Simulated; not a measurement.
# Timings for ZnSiNH5O: BLYP, CCSD(T) and more

ZnSiNH5O (SMILES [NH2][Zn][O][SiH3]) has 9 atoms, and is taken here as neutral and with spin multiplicity 1. A run at the CCSD(T)/def2-TZVPP level (238 basis functions) took 2.6 min, on 4 threads of an Arm Neoverse V1. Every run below took under five minutes.

Neighbour distances include: Zn–O 1.76 Å, Zn–N 1.81 Å, Si–O 1.62 Å, Si–H 1.49 Å. Single points, run with an electronic-structure code. Each run used 4 threads of an Arm Neoverse V1.

| Method | Basis | Energy (hartree) | Correlation energy (hartree) | HOMO–LUMO gap (eV) | Dipole (D) | Wall time | Notes |
| --- | --- | --- | --- | --- | --- | --- | --- |
| BLYP-D4 | def2-TZVPP (238 functions) | −2202.06970 | – | 4.11 | – | 2.3 s |  |
| revPBE-D4 | def2-TZVPP (238 functions) | −2201.79488 | – | 4.22 | – | 2.2 s |  |
| B97M-V | def2-TZVPP (238 functions) | −2201.54302 | – | 4.55 | – | 9.0 s |  |
| r²SCAN-D4 | def2-TZVPP (238 functions) | −2201.90039 | – | 4.79 | 2.31 | 5.5 s | also forces |
| HSE06-D4 | def2-TZVPP (238 functions) | −2201.47525 | – | 5.65 | – | 3.6 s |  |
| PBE0-D4 | def2-TZVPP (238 functions) | −2201.49021 | – | 6.42 | – | 3.2 s |  |
| r²SCAN0-D4 | def2-TZVPP (238 functions) | −2201.83810 | – | 6.82 | – | 6.0 s |  |
| PBE-QIDH | def2-TZVPP (238 functions) | −2201.14248 | – | – | – | 6.0 s | 16 frozen orbitals |
| MP2 | def2-QZVPP (434 functions) | −2200.33251 | −1.17407 | – | – | 20 s | 16 frozen orbitals |
| RPA@PBE | def2-TZVPP (238 functions) | −2200.61372 | −1.59513 | – | – | 5.5 s | 16 frozen orbitals |
| CCSD(T) | def2-TZVPP (238 functions) | −2200.20621 | −1.10709 | – | – | 2.6 min | 16 frozen orbitals |

On like hardware and at like settings, PBE-QIDH/def2-TZVPP took about 2.6 times as long as BLYP-D4/def2-TZVPP, RPA@PBE/def2-TZVPP about 2.4 times and CCSD(T)/def2-TZVPP about 66 times. No ratio to BLYP-D4/def2-TZVPP is drawn for r²SCAN-D4/def2-TZVPP or MP2/def2-QZVPP, since the runs differ in settings.

The CCSD(T)/def2-TZVPP run was launched with `dft run in.yaml --threads 4 --pin off --events-out ev --progress --plain --max-ram 10444MiB`.

Times are wall-clock times, each measured once on a host shared with other jobs, which makes it rough. The times of the program are those of a development build of December 2026. Unless noted, its times include a search for a lower state from other starts. Results belong to these settings; their convergence is not shown here.
